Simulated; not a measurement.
# The cost of calculations on C2HNaP2

C2HNaP2 has 6 atoms, and is taken here as neutral and with spin multiplicity 1. A run at the CCSD(T)/def2-SVP level (84 basis functions) finished in 19 s, on 1 thread of an Intel Xeon at 2.5 GHz (Skylake/Cascade Lake). Every run below took under a minute.

Neighbour distances include: P–P 2.07 Å, Na–P 2.72 to 3.27 Å, C–P 1.82 Å, Na–C 2.59 to 2.83 Å. Single points, computed with an electronic-structure code. Hardware for each run: 1 thread of an Intel Xeon at 2.5 GHz (Skylake/Cascade Lake).

| Method | Basis | Energy (hartree) | Correlation energy (hartree) | HOMO–LUMO gap (eV) | Dipole (D) | Wall time | Notes |
| --- | --- | --- | --- | --- | --- | --- | --- |
| PBE0 | def2-TZVPD (204 functions) | −921.34844 | – | 2.88 | 7.83 | 29 s | also forces |
| MP2 | def2-TZVPP (192 functions) | −920.39731 | −0.76393 | – | – | 36 s | 13 frozen orbitals |
| CCSD(T) | def2-SVP (84 functions) | −919.79154 | −0.54074 | – | – | 19 s | 13 frozen orbitals |

No ratio to PBE0/def2-TZVPD is drawn for MP2/def2-TZVPP or CCSD(T)/def2-SVP, since the runs differ in settings.

Another geometry was used too. Neighbour distances include: P–P 2.01 Å, Na–P 2.61 to 3.28 Å, C–P 1.77 Å, Na–C 2.63 to 2.92 Å. Single point, computed with an electronic-structure code. Settings: def2-SVP (84 functions); no search from other starts. r²SCAN-D4 took 5.4 s on 1 thread of an Intel Xeon at 2.5 GHz (Skylake/Cascade Lake). Result: energy −921.29754 hartree.

The CCSD(T)/def2-SVP run was launched with `dft run input.yaml --threads 1 --pin off --max-ram 2610MiB --events-out events.jsonl --progress --plain --runs-dir runs`.

Times are wall-clock times, each measured once on a host shared with other jobs, which makes it rough. The times of the program are those of a development build of December 2026. Unless noted, its times include a search for a lower state from other starts. The results hold for the settings shown, and need not be converged.
